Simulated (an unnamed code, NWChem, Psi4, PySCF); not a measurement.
C4H5N: results and run times by method

C4H5N has 10 atoms, and is taken here as neutral and with spin multiplicity 1. A run at the CCSD(T)/cc-pVQZ level (425 basis functions) needed 21 s in the unnamed code, on one NVIDIA H100 GPU and 2 threads of an AMD EPYC 7R13 (Zen 3).

Neighbour distances: C–N 1.37 Å, C–C 1.38 to 1.42 Å, N–H 1.01 Å, C–H 1.08 Å. Single points, computed with the unnamed code.

Method    Basis                    Energy (hartree)  Correlation energy (hartree)  HOMO–LUMO gap (eV)  Wall time  Hardware                                            Notes
LDA       cc-pVQZ (425 functions)  −208.38789        –                             –                   2.1 s      1 × NVIDIA H100 + 2 threads, AMD EPYC 7R13 (Zen 3)
PBE       cc-pVQZ (425 functions)  −209.99482        –                             5.10                1.9 s      1 × NVIDIA H100 + 2 threads, AMD EPYC 7R13 (Zen 3)
r²SCAN    cc-pVQZ (425 functions)  −210.13773        –                             –                   2.1 s      1 × NVIDIA H100 + 2 threads, AMD EPYC 7R13 (Zen 3)
HF        cc-pVQZ (425 functions)  −208.89695        –                             –                   2.5 min    1 thread, AMD EPYC 7R13 (Zen 3)                     unrestricted
B3LYP     cc-pVQZ (425 functions)  −210.26516        –                             –                   1.8 s      1 × NVIDIA H100 + 2 threads, AMD EPYC 7R13 (Zen 3)
PBE0      cc-pVQZ (425 functions)  −210.01028        –                             6.88                1.9 s      1 × NVIDIA H100 + 2 threads, AMD EPYC 7R13 (Zen 3)
ωB97M-V   cc-pVQZ (425 functions)  −210.17346        –                             10.15               2.7 s      1 × NVIDIA H100 + 2 threads, AMD EPYC 7R13 (Zen 3)
B2PLYP    cc-pVQZ (425 functions)  −210.09339        –                             –                   3.4 s      1 × NVIDIA H100 + 2 threads, AMD EPYC 7R13 (Zen 3)  5 frozen orbitals
RPA@PBE   cc-pVQZ (425 functions)  −210.28727        −1.43464                      –                   3.7 s      1 × NVIDIA H100 + 2 threads, AMD EPYC 7R13 (Zen 3)  5 frozen orbitals
CCSD(T)   cc-pVQZ (425 functions)  −209.85482        −0.95786                      –                   21 s       1 × NVIDIA H100 + 2 threads, AMD EPYC 7R13 (Zen 3)  5 frozen orbitals
BCCD(T)   cc-pVQZ (425 functions)  −209.85507        −0.95812                      –                   17 s       1 × NVIDIA H100 + 2 threads, AMD EPYC 7R13 (Zen 3)  5 frozen orbitals
CCSDT(Q)  cc-pVDZ (95 functions)   −209.58712        −0.75922                      –                   69 s       1 × NVIDIA H100 + 2 threads, AMD EPYC 7R13 (Zen 3)  5 frozen orbitals
CCSDTQ    STO-3G (30 functions)    −206.57684        −0.35227                      –                   18 s       1 × NVIDIA H100 + 2 threads, AMD EPYC 7R13 (Zen 3)  5 frozen orbitals

No ratio to PBE/cc-pVQZ is drawn for the higher levels, because of different settings or a GPU on a shared host.

Another geometry was used too. Neighbour distances: C–N 1.36 Å, C–C 1.37 to 1.42 Å, N–H 1.00 Å, C–H 1.08 Å. Single points, run with Psi4 1.11. Settings: def2-SVP (95 functions).

Method   Energy (hartree)  Correlation energy (hartree)  HOMO–LUMO gap (eV)  Dipole (D)  Notes
BLYP     −209.92498        –                             5.28                2.02        also forces
r²SCAN   −209.89428        –                             5.68                2.03        also forces
HF       −208.66017        –                             12.88               2.02
ωB97X    −209.96406        –                             11.86               2.06        also forces
B2PLYP   −209.78904        –                             –                   –           5 frozen orbitals; density fitting for correlation
MP2      −209.35308        −0.69290                      –                   –           5 frozen orbitals
MP3      −209.37872        −0.71854                      –                   –           5 frozen orbitals
CCSD(T)  −209.41286        −0.75269                      –                   –           5 frozen orbitals

MP2 gives 92 % of the correlation energy of CCSD(T).

The geometry is the same as just above. Single points, run with NWChem 7.3.0. Settings: def2-SVP (95 functions).

Method   Energy (hartree)  Correlation energy (hartree)  HOMO–LUMO gap (eV)  Dipole (D)  Notes
revPBE   −209.96500        –                             5.34                2.03        also forces
r²SCAN   −209.89427        –                             5.68                2.03        also forces
HF       −208.66017        –                             12.88               2.02        also forces
PBE0     −209.77551        –                             7.37                2.03        also forces
B2PLYP   −209.78913        –                             –                   –           5 frozen orbitals
MP2      −209.35308        −0.69290                      –                   –           5 frozen orbitals; also forces
CCSD(T)  −209.41286        −0.75269                      –                   –           5 frozen orbitals

MP2 gives 92 % of the correlation energy of CCSD(T).

Another geometry was used too. Neighbour distances: C–N 1.37 Å, C–C 1.38 to 1.42 Å, N–H 1.01 Å, C–H 1.09 Å. NMR calculations, run with PySCF 2.14.0 (with in-house routines). Settings: pcSseg-2 (250 functions); density fitting. Hardware for each run: 1 thread of an Intel Xeon Platinum 8259CL (Cascade Lake).

Method  Mean C shielding (ppm)  Mean H shielding (ppm)  HOMO–LUMO gap (eV)
PBE     61.9                    24.33                   4.93
B3LYP   59.0                    24.53                   6.12

The CCSD(T)/cc-pVQZ run was launched with:
    dft run in.yaml --threads 2 --pin off --events-out ev --progress --plain --max-ram 34560MiB --backend cuda --devices 0, --max-vram 37GiB

Times are wall-clock times, each measured once on a host shared with other jobs, which makes it rough. Other jobs may have used the GPU too. The times of the unnamed code are those of a development build of December 2026. Unless noted, its times include a search for a lower state from other starts. The results hold for the settings shown, and need not be converged.
